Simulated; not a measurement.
# How long does CCSD(T) take for C2H5ClGeO?

C2H5ClGeO (SMILES [OH][GeH]1[CH2][CH]1Cl) has 10 atoms, and is taken here as neutral and with spin multiplicity 1. A run at the CCSD(T)/def2-TZVPP level (253 basis functions) finished in 4.4 min, on 4 threads of an Arm Neoverse V1. Every run below took under five minutes.

Neighbour distances include: Ge–O 1.77 Å, Ge–C 1.93 to 1.94 Å, C–Cl 1.76 Å, C–C 1.54 Å. Single points, run with an electronic-structure code. Hardware for each run: 4 threads of an Arm Neoverse V1.

| Method | Basis | Energy (hartree) | Correlation energy (hartree) | HOMO–LUMO gap (eV) | Dipole (D) | Wall time | Notes |
| --- | --- | --- | --- | --- | --- | --- | --- |
| PBE-D4 | def2-TZVPP (253 functions) | −2691.01808 | – | 4.39 | 1.65 | 3.0 s | also forces |
| r²SCAN-D4 | def2-TZVPP (253 functions) | −2691.57613 | – | 4.91 | 1.76 | 6.5 s | also forces |
| B3LYP-D4 | def2-TZVPP (253 functions) | −2691.77074 | – | 6.03 | 1.78 | 6.5 s | also forces |
| PBE0-D4 | def2-TZVPP (253 functions) | −2691.11616 | – | 6.51 | – | 4.1 s |  |
| ωB97X-V | def2-TZVPP (253 functions) | −2691.39133 | – | 10.88 | – | 10 s |  |
| B2PLYP | def2-TZVPP (253 functions) | −2691.07603 | – | – | – | 7.0 s | 17 frozen orbitals |
| MP2 | def2-QZVPP (480 functions) | −2689.82377 | −1.34979 | – | – | 29 s | 17 frozen orbitals |
| CCSD(T) | def2-TZVPP (253 functions) | −2689.51284 | −1.10091 | – | – | 4.4 min | 17 frozen orbitals |

With matching settings and hardware, r²SCAN-D4/def2-TZVPP took about 2.2 times as long as PBE-D4/def2-TZVPP, and B3LYP-D4/def2-TZVPP about 2.2 times. No ratio to PBE-D4/def2-TZVPP is drawn for the other higher levels, since the runs differ in settings.

The CCSD(T)/def2-TZVPP run was launched with `dft run in.yaml --threads 4 --pin off --events-out ev --progress --plain --max-ram 10444MiB`.

Each time is the wall time of a single run on a shared host, where other jobs can slow it. The program was a development build of December 2026, and later builds may differ in speed. Unless noted, its times include a search for a lower state from other starts. The results hold for the settings shown, and need not be converged.
